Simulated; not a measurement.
# CH3F2GeSn at 2 levels of theory: results, times and hardware

CH3F2GeSn has 8 atoms, and is taken here with a charge of +1 and with spin multiplicity 1. A run at the r²SCAN-D4/def2-SVP level (115 basis functions) took 3.3 s, on 2 threads of an Arm Neoverse V2. Every run below took under ten seconds.

Neighbour distances include: Sn–F 2.24 Å, Ge–F 2.17 Å, Ge–C 2.09 Å, C–F 1.43 Å. No bond of normal length joins CH2F2GeSn and H, which come within 2.16 Å. Single points, run with an electronic-structure code. Each run used 2 threads of an Arm Neoverse V2.

| Method | Basis | Energy (hartree) | HOMO–LUMO gap (eV) | Wall time | Notes |
| --- | --- | --- | --- | --- | --- |
| r²SCAN-D4 | def2-SVP (115 functions) | −2530.15704 | 2.42 | 3.3 s | no search from other starts; core potential |
| HF | STO-3G (63 functions) | −8250.03214 | – | 0.79 s |  |

No ratio is drawn from the two times, since the runs differ in settings.

The r²SCAN-D4/def2-SVP run was launched with `dft run input.yaml --threads 2 --pin off --max-ram 4350MiB --events-out events.jsonl --progress --plain --runs-dir runs`.

Times are wall-clock times, each measured once on a host shared with other jobs, which makes it rough. The times of the program are those of a development build of December 2026. Unless noted, its times include a search for a lower state from other starts. The results hold for the settings shown, and need not be converged.
